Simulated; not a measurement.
# Timings for Si2NH6OBr: r²SCAN, CCSD(T) and more

Si2NH6OBr (SMILES O[SiH](Br)N[SiH3]) has 11 atoms, and is taken here as neutral and with spin multiplicity 1. A run at the CCSD(T)/def2-SVP level (126 basis functions) took 20 s, on 2 threads of an Intel Xeon Platinum 8259CL (Cascade Lake). Every run below took under a minute.

Neighbour distances include: Si–Br 2.27 Å, Si–O 1.66 Å, Si–N 1.72 to 1.75 Å, Si–H 1.48 to 1.49 Å. Single points, computed with an electronic-structure code. Hardware for each run: 2 threads of an Intel Xeon Platinum 8259CL (Cascade Lake).

| Method | Basis | Energy (hartree) | Correlation energy (hartree) | HOMO–LUMO gap (eV) | Dipole (D) | Wall time | Notes |
| --- | --- | --- | --- | --- | --- | --- | --- |
| PBE0 | def2-SVPD (180 functions) | −3285.60478 | – | 7.89 | 0.94 | 8.4 s | also forces |
| MP2 | def2-TZVPP (278 functions) | −3284.31023 | −0.97154 | – | – | 11 s | 21 frozen orbitals |
| CCSD(T) | def2-SVP (126 functions) | −3283.48373 | −0.84261 | – | – | 20 s | 21 frozen orbitals |

No ratio to PBE0/def2-SVPD is drawn for MP2/def2-TZVPP or CCSD(T)/def2-SVP, since the runs differ in settings.

Another geometry was used too. Neighbour distances include: Si–Br 2.21 Å, Si–O 1.61 Å, Si–N 1.72 to 1.74 Å, Si–H 1.44 to 1.47 Å. Single point, run with an electronic-structure code. Settings: def2-SVP (126 functions); no search from other starts. r²SCAN-D4 took 2.5 s on 2 threads of an Intel Xeon Platinum 8259CL (Cascade Lake). Result: energy −3286.13785 hartree, HOMO–LUMO gap 6.69 eV.

The CCSD(T)/def2-SVP run was launched with `dft run input.yaml --threads 2 --pin off --max-ram 5220MiB --events-out events.jsonl --progress --plain --runs-dir runs`.

Each time is the wall time of a single run on a host shared with other jobs, which makes it rough. The times of the program are those of a development build of December 2026. Unless noted, its times include a search for a lower state from other starts. The results hold for the settings shown, and need not be converged.
